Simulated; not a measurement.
# The cost of calculations on C3H2Na

C3H2Na (SMILES [CH]=[C]1[CH+][Na-]1) has 6 atoms, and is taken here as neutral and with spin multiplicity 2. A run at the r²SCAN-D4/def2-SVP level (67 basis functions) needed 7.2 s, on 1 thread of an AMD EPYC (Zen 3). Every run below took under ten seconds.

Neighbour distances: Na–C 2.25 to 2.95 Å, C–C 1.23 to 1.34 Å, C–H 1.05 to 1.09 Å. Single points, run with an electronic-structure code. Settings: unrestricted. Each one ran with 1 thread of an AMD EPYC (Zen 3).

| Method | Basis | Energy (hartree) | Wall time | Notes |
| --- | --- | --- | --- | --- |
| r²SCAN-D4 | def2-SVP (67 functions) | −277.43071 | 7.2 s | no search from other starts |
| HF | STO-3G (26 functions) | −273.06006 | 0.51 s |  |

No cost ratio is given, since the runs differ in settings. ⟨S²⟩ of the unrestricted determinant reaches 1.05, against 0.75 for a pure spin state.

The r²SCAN-D4/def2-SVP run was launched with `dft run input.yaml --threads 1 --pin off --max-ram 2610MiB --events-out events.jsonl --progress --plain --runs-dir runs`.

Times are wall-clock times, each measured once on a shared host, where other jobs can slow it. The program was a development build of December 2026, and later builds may differ in speed. Unless noted, its times include a search for a lower state from other starts. The results hold for the settings shown, and need not be converged.
